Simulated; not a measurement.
# Timings for CH8InSi2: r²SCAN and PBE0

CH8InSi2 (SMILES C[SiH2][In+][SiH3]) has 12 atoms, and is taken here with a charge of +1 and with spin multiplicity 3, which need not be its ground state. A run at the PBE0/def2-TZVPD level (251 basis functions) needed 36 s, on 2 threads of an Intel Xeon 6975P-C (Granite Rapids).

Neighbour distances: In–Si 2.61 to 2.62 Å, Si–C 1.87 Å, Si–H 1.49 Å, C–H 1.10 Å. Single point, computed with an electronic-structure code. Settings: def2-TZVPD (251 functions); unrestricted; core potential. PBE0 took 36 s on 2 threads of an Intel Xeon 6975P-C (Granite Rapids). Result: energy −811.42940 hartree.

Another geometry was used too. Neighbour distances: In–Si 2.77 to 2.79 Å, Si–C 1.91 Å, Si–H 1.48 Å, C–H 1.09 Å. Single point, computed with an electronic-structure code. Settings: def2-SVP (116 functions); unrestricted; no search from other starts; core potential. r²SCAN-D4 took 3.3 s on 2 threads of an Intel Xeon 6975P-C (Granite Rapids). Result: energy −811.46199 hartree.

The PBE0/def2-TZVPD run was launched with `dft run input.yaml --threads 2 --pin off --max-ram 4350MiB --events-out events.jsonl --progress --plain --runs-dir runs`.

Each time is the wall time of a single run on a shared host, where other jobs can slow it. The program was a development build of December 2026, and later builds may differ in speed. Unless noted, its times include a search for a lower state from other starts. The results hold for the settings shown, and need not be converged.
